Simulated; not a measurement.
# The cost of calculations on CH5CuSi

CH5CuSi (SMILES C[SiH2][Cu]) has 8 atoms, and is taken here as neutral and with spin multiplicity 1. A run at the CCSD(T)/def2-TZVP level (143 basis functions) took 47 s, on 2 threads of an Arm Neoverse V1. Every run below took under a minute.

Neighbour distances: Cu–Si 2.24 Å, Si–C 1.90 Å, Si–H 1.50 Å, C–H 1.10 Å. Single points, computed with an electronic-structure code. Hardware for each run: 2 threads of an Arm Neoverse V1.

| Method | Basis | Energy (hartree) | Correlation energy (hartree) | HOMO–LUMO gap (eV) | Dipole (D) | Wall time | Notes |
| --- | --- | --- | --- | --- | --- | --- | --- |
| PBE0 | def2-TZVPD (173 functions) | −1970.73568 | – | 4.63 | 2.46 | 6.6 s | also forces |
| CCSD(T) | def2-TZVP (143 functions) | −1969.61043 | −0.95368 | – | – | 47 s | 11 frozen orbitals |

No cost ratio is given, since the runs differ in settings.

Another geometry was used too. Neighbour distances: Cu–Si 2.26 Å, Si–C 1.92 Å, Si–H 1.49 Å, C–H 1.09 Å. Single point, computed with an electronic-structure code. Settings: def2-SVP (88 functions); no search from other starts. r²SCAN-D4 took 2.0 s on 2 threads of an Arm Neoverse V1. Result: energy −1970.68828 hartree.

The CCSD(T)/def2-TZVP run was launched with `dft run input.yaml --threads 2 --pin off --max-ram 4350MiB --events-out events.jsonl --progress --plain --runs-dir runs`.

Times are wall-clock times, each measured once on a shared host, where other jobs can slow it. The program was a development build of December 2026, and later builds may differ in speed. Unless noted, its times include a search for a lower state from other starts. The results hold for the settings shown, and need not be converged.
